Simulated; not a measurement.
# What PBE and CCSD(T) cost for MgAlBH4O

MgAlBH4O (SMILES [BH2][Mg][O][AlH2]) has 8 atoms, and is taken here as neutral and with spin multiplicity 1. A run at the CCSD(T)/def2-TZVPP level (192 basis functions) finished in 22 s, on 2 threads of an AMD EPYC 9R45 (Zen 5).

Neighbour distances include: Al–O 1.67 Å, Mg–O 1.80 Å, Mg–B 2.27 Å, Al–H 1.59 Å. Single points, run with an electronic-structure code. Settings: def2-TZVPP (192 functions). Hardware for each run: 2 threads of an AMD EPYC 9R45 (Zen 5).

| Method | Energy (hartree) | Correlation energy (hartree) | HOMO–LUMO gap (eV) | Wall time | Notes |
| --- | --- | --- | --- | --- | --- |
| PBE-D4 | −544.66631 | – | – | 0.85 s |  |
| r²SCAN-D4 | −544.94894 | – | – | 1.4 s |  |
| B3LYP-D4 | −545.12798 | – | – | 1.1 s |  |
| PBE0-D4 | −544.71758 | – | 4.61 | 1.1 s |  |
| ωB97M-V | −544.99078 | – | – | 3.2 s |  |
| CCSD(T) | −544.16867 | −0.67497 | – | 22 s | 8 frozen orbitals |

With matching settings and hardware, ωB97M-V took about 2.2 times as long as r²SCAN-D4, and CCSD(T) about 15 times.

The CCSD(T) run was launched with `dft run in.yaml --threads 2 --pin off --events-out ev --progress --plain --max-ram 4352MiB`.

Times are wall-clock times, each measured once on a shared host, where other jobs can slow it. The program was a development build of December 2026, and later builds may differ in speed. Unless noted, its times include a search for a lower state from other starts. The results hold for the settings shown, and need not be converged.
